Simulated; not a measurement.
# The cost of calculations on C6H9ClO

C6H9ClO (SMILES O=C1CCC(Cl)CC1) has 17 atoms, and is taken here as neutral and with spin multiplicity 1. A run at the CCSD(T)/def2-SVP level (161 basis functions) needed 67 s, on 4 threads of an Arm Neoverse V1. Every run below took under five minutes.

Neighbour distances: C–Cl 1.81 Å, C–O 1.21 Å, C–C 1.52 to 1.54 Å, C–H 1.10 to 1.11 Å. Single points, computed with an electronic-structure code. Each run used 4 threads of an Arm Neoverse V1.

| Method | Basis | Energy (hartree) | Correlation energy (hartree) | Wall time | Notes |
| --- | --- | --- | --- | --- | --- |
| MP2 | def2-TZVPP (385 functions) | −768.37004 | −1.41846 | 15 s | 12 frozen orbitals |
| CCSD(T) | def2-SVP (161 functions) | −767.69900 | −1.25103 | 67 s | 12 frozen orbitals |

No cost ratio is given, since the runs differ in settings.

Another geometry was used too. Neighbour distances: C–Cl 1.79 Å, C–O 1.20 Å, C–C 1.51 to 1.53 Å, C–H 1.09 Å. Single point, run with an electronic-structure code. Settings: def2-SVP (161 functions); no search from other starts. r²SCAN-D4 took 2.5 s on 4 threads of an Arm Neoverse V1. Result: energy −768.91452 hartree.

The CCSD(T)/def2-SVP run was launched with `dft run input.yaml --threads 4 --pin off --max-ram 7830MiB --events-out events.jsonl --progress --plain --runs-dir runs`.

Each time is the wall time of a single run on a shared host, where other jobs can slow it. The times of the program are those of a development build of December 2026. Unless noted, its times include a search for a lower state from other starts. The results hold for the settings shown, and need not be converged.
